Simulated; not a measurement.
# What PBE and CCSD(T) cost for Si5O4

Si5O4 has 9 atoms, and is taken here as neutral and with spin multiplicity 1. A run at the CCSD(T)/def2-SVP level (146 basis functions) needed 28 s, on 4 threads of an Arm Neoverse V1, building on an earlier run. Every run below took under a minute.

Neighbour distances: Si–Si 2.21 to 2.34 Å, Si–O 1.56 to 1.72 Å. Single points, computed with an electronic-structure code. Settings: no search from other starts. Each one ran with 4 threads of an Arm Neoverse V1.

| Method | Basis | Energy (hartree) | Correlation energy (hartree) | HOMO–LUMO gap (eV) | Dipole (D) | Wall time | Notes |
| --- | --- | --- | --- | --- | --- | --- | --- |
| PBE-D4 | def2-TZVP (309 functions) | −1747.71964 | – | 1.81 | 5.45 | 6.5 s | started from an earlier run; also forces |
| r²SCAN-D4 | def2-TZVP (309 functions) | −1748.45324 | – | 2.09 | – | 12 s | started from an earlier run |
| HF | STO-3G (65 functions) | −1723.29372 | – | 8.08 | – | 0.45 s |  |
| BHLYP-D4 | def2-TZVP (309 functions) | −1748.58543 | – | 5.14 | – | 13 s | started from an earlier run |
| PBE0-D4 | def2-TZVP (309 functions) | −1747.80565 | – | 3.50 | – | 15 s | started from an earlier run |
| r²SCANh-D4 | def2-TZVP (309 functions) | −1748.41663 | – | 2.72 | – | 17 s | started from an earlier run |
| PBE-QIDH | def2-TZVP (309 functions) | −1747.30387 | – | – | – | 20 s | 29 frozen orbitals; started from an earlier run |
| MP2 | def2-TZVP (309 functions) | −1745.88379 | −1.45460 | – | – | 15 s | 29 frozen orbitals; started from an earlier run |
| CCSD(T) | def2-SVP (146 functions) | −1744.74952 | −1.23714 | – | – | 28 s | 29 frozen orbitals; started from an earlier run |

No ratio to PBE-D4/def2-TZVP is drawn for the higher levels, since the runs differ in settings.

The CCSD(T)/def2-SVP run was launched with `dft run in.yaml --threads 4 --pin off --events-out ev --progress --plain --max-ram 4787MiB`.

Times are wall-clock times, each measured once on a host shared with other jobs, which makes it rough. The program was a development build of December 2026, and later builds may differ in speed. The results hold for the settings shown, and need not be converged.
